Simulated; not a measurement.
How long does r²SCAN take for YbSc2?

The system is a crystal of composition YbSc2. A run at the r²SCAN level (6 atoms, 6×6×6 k mesh) finished in 40 s, on 1 thread of an Intel Xeon 6975P-C (Granite Rapids). Every run below took under a minute.

Starting cell: 6 atoms, space group Cmcm, edges of 5.481, 5.481 and 5.245 Å, angles of 90°, 90° and 57.9°, 22.25 Å³ per atom. Relaxation of cell and atoms, run with an electronic-structure code. Settings: plane waves to 420 eV with PAW; a 4×4×3 k mesh; no spin polarisation. PBE took 26 s on 1 thread of an Intel Xeon 6975P-C (Granite Rapids). Result: relaxed volume 27.05 Å³/atom, no gap.

Another cell: 6 atoms, space group Cmcm, edges of 5.907, 5.907 and 5.368 Å, angles of 90°, 90° and 59.8°, 26.97 Å³ per atom. Single point with forces and stress, computed with an electronic-structure code. Settings: plane waves to 500 eV with PAW; a 6×6×6 k mesh; no spin polarisation. r²SCAN took 40 s on 1 thread of an Intel Xeon 6975P-C (Granite Rapids). Result: no gap, pressure 0.1 GPa, largest force 0.029 eV/Å.

The r²SCAN run was launched with:
    dft run input.yaml --threads 1 --pin off --max-ram 2560MiB --backend cpu --events-out ev --progress --plain --runs-dir out

Each time is the wall time of a single run on a host shared with other jobs, which makes it rough. The program was a development build of December 2026, and later builds may differ in speed. Results belong to these settings; their convergence is not shown here.
